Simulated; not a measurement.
# CH4AlS: results and run times by method

CH4AlS has 7 atoms, and is taken here as neutral and with spin multiplicity 2. A run at the CCSD(T)/def2-TZVPP level (171 basis functions) needed 75 s, on 2 threads of an Arm Neoverse V2.

Neighbour distances: Al–S 2.19 Å, C–S 1.71 Å, Al–H 1.58 Å, C–H 1.08 Å. Single points, computed with an electronic-structure code. Settings: def2-TZVPP (171 functions); unrestricted. Hardware for each run: 2 threads of an Arm Neoverse V2.

| Method | Energy (hartree) | Correlation energy (hartree) | Wall time | Notes |
| --- | --- | --- | --- | --- |
| PBE-D4 | −680.76806 | – | 2.9 s |  |
| r²SCAN-D4 | −681.05570 | – | 7.0 s |  |
| B3LYP-D4 | −681.18648 | – | 3.8 s |  |
| PBE0-D4 | −680.83080 | – | 4.3 s |  |
| ωB97M-V | −681.06227 | – | 13 s |  |
| CCSD(T) | −680.12821 | −0.46535 | 75 s | 11 frozen orbitals |

No ratio to PBE-D4 is drawn for the higher levels, because of different settings or searches for a lower state.

The CCSD(T) run was launched with `dft run in.yaml --threads 2 --pin off --events-out ev --progress --plain --max-ram 4352MiB`.

Each time is the wall time of a single run on a shared host, where other jobs can slow it. The program was a development build of December 2026, and later builds may differ in speed. Unless noted, its times include a search for a lower state from other starts. Results belong to these settings; their convergence is not shown here.
